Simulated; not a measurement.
# The cost of calculations on LiN

LiN has 2 atoms, and is taken here with a charge of +1 and with spin multiplicity 2. A run at the B2PLYP/def2-QZVPP level (92 basis functions) finished in 9.0 s, on 1 thread of an Arm Neoverse V1.

Neighbour distances: Li–N 2.22 Å. Single points, computed with an electronic-structure code. Settings: def2-QZVPP (92 functions); unrestricted. Hardware for each run: 1 thread of an Arm Neoverse V1.

| Method | Energy (hartree) | Wall time | Notes |
| --- | --- | --- | --- |
| BLYP | −61.84865 | 12 s |  |
| PBE | −61.76389 | 11 s |  |
| B97M-V | −61.86643 | 35 s |  |
| r²SCAN | −61.83149 | 25 s |  |
| HF | −61.59203 | 1.9 s |  |
| B3LYP | −61.86546 | 7.0 s |  |
| PBE0 | −61.77755 | 7.0 s |  |
| ωB97M-V | −61.82646 | 21 s |  |
| B2PLYP | −61.80871 | 9.0 s | 2 frozen orbitals |

No ratio to PBE is drawn for the higher levels, because of searches for a lower state. ⟨S²⟩ of the unrestricted determinant reaches 1.75, against 0.75 for a pure spin state.

The B2PLYP run was launched with `dft run in.yaml --threads 1 --pin off --events-out ev --progress --plain --max-ram 2393MiB`.

Each time is the wall time of a single run on a shared host, where other jobs can slow it. The program was a development build of December 2026, and later builds may differ in speed. Unless noted, its times include a search for a lower state from other starts. Results belong to these settings; their convergence is not shown here.
